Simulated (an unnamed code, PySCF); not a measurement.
# What KT2 and PBE0 cost for C2H11NSi2

C2H11NSi2 (SMILES N[SiH2]CC[SiH3]) has 16 atoms, and is taken here as neutral and with spin multiplicity 1. An NMR calculation at the PBE0/pcSseg-1 level (154 basis functions) took 13 s in PySCF, on 1 thread of an Arm Neoverse V1.

Neighbour distances include: Si–N 1.73 Å, Si–C 1.89 Å, C–C 1.53 Å, Si–H 1.50 to 1.51 Å. NMR calculations, computed with PySCF 2.14.0 (with in-house routines). Settings: density fitting. Each one ran with 1 thread of an Arm Neoverse V1.

| Method | Basis | Mean C shielding (ppm) | Mean H shielding (ppm) | HOMO–LUMO gap (eV) | Wall time | Notes |
| --- | --- | --- | --- | --- | --- | --- |
| KT2 | pcSseg-2 (348 functions) | 172.5 | 28.77 | 5.33 | 75 s |  |
| PBE0 | pcSseg-1 (154 functions) | 178.2 | 28.97 | 7.89 | 13 s | continuum solvent, chloroform |

No ratio is drawn from the two times, since the runs differ in settings.

Another geometry was used too. Neighbour distances include: Si–N 1.72 Å, Si–C 1.90 Å, C–C 1.53 Å, Si–H 1.46 to 1.47 Å. Single point, run with the unnamed code. Settings: def2-SVP (133 functions); no search from other starts. r²SCAN-D4 result: energy −716.16358 hartree.

The r²SCAN-D4/def2-SVP run was launched with `dft run input.yaml --threads 4 --pin off --max-ram 7830MiB --events-out events.jsonl --progress --plain --runs-dir runs`.

Each time is the wall time of a single run on a shared host, where other jobs can slow it. The unnamed code was a development build of December 2026. The results hold for the settings shown, and need not be converged.
